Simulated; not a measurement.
How long does CCSD(T) take for C3H5ClGe?

C3H5ClGe (SMILES C#[C][GeH2][CH2]Cl) has 10 atoms, and is taken here as neutral and with spin multiplicity 1. A run at the CCSD(T)/def2-TZVPP level (253 basis functions) needed 3.4 min, on 4 threads of an Arm Neoverse V2. Every run below took under five minutes.

Neighbour distances include: Ge–C 1.90 to 1.96 Å, C–Cl 1.78 Å, C–C 1.20 Å, Ge–H 1.53 to 1.54 Å. Single points, computed with an electronic-structure code. Each one ran with 4 threads of an Arm Neoverse V2.

Method     Basis                       Energy (hartree)  Correlation energy (hartree)  HOMO–LUMO gap (eV)  Dipole (D)  Wall time  Notes
PBE-D4     def2-TZVPP (253 functions)  −2653.85764       –                             5.57                1.43        2.3 s      also forces
r²SCAN-D4  def2-TZVPP (253 functions)  −2654.40379       –                             6.09                1.53        5.5 s      also forces
PBE0-D4    def2-TZVPP (253 functions)  −2653.96073       –                             7.75                –           3.3 s
ωB97M-V    def2-TZVPP (253 functions)  −2654.32210       –                             11.82               1.53        12 s       also forces
ωB97X-V    def2-TZVPP (253 functions)  −2654.22346       –                             12.19               –           8.0 s
B2PLYP     def2-TZVPP (253 functions)  −2653.91351       –                             –                   –           6.0 s      17 frozen orbitals
MP2        def2-QZVPP (480 functions)  −2652.66641       −1.23346                      –                   –           24 s       17 frozen orbitals
CCSD(T)    def2-TZVPP (253 functions)  −2652.37641       −1.00284                      –                   –           3.4 min    17 frozen orbitals

At the same numerical settings on the same kind of machine, r²SCAN-D4/def2-TZVPP took about 2.4 times as long as PBE-D4/def2-TZVPP, and ωB97M-V/def2-TZVPP about 5.0 times. No ratio to PBE-D4/def2-TZVPP is drawn for the other higher levels, since the runs differ in settings.

The CCSD(T)/def2-TZVPP run was launched with:
    dft run in.yaml --threads 4 --pin off --events-out ev --progress --plain --max-ram 10444MiB

Each time is the wall time of a single run on a shared host, where other jobs can slow it. The times of the program are those of a development build of December 2026. Unless noted, its times include a search for a lower state from other starts. Results belong to these settings; their convergence is not shown here.
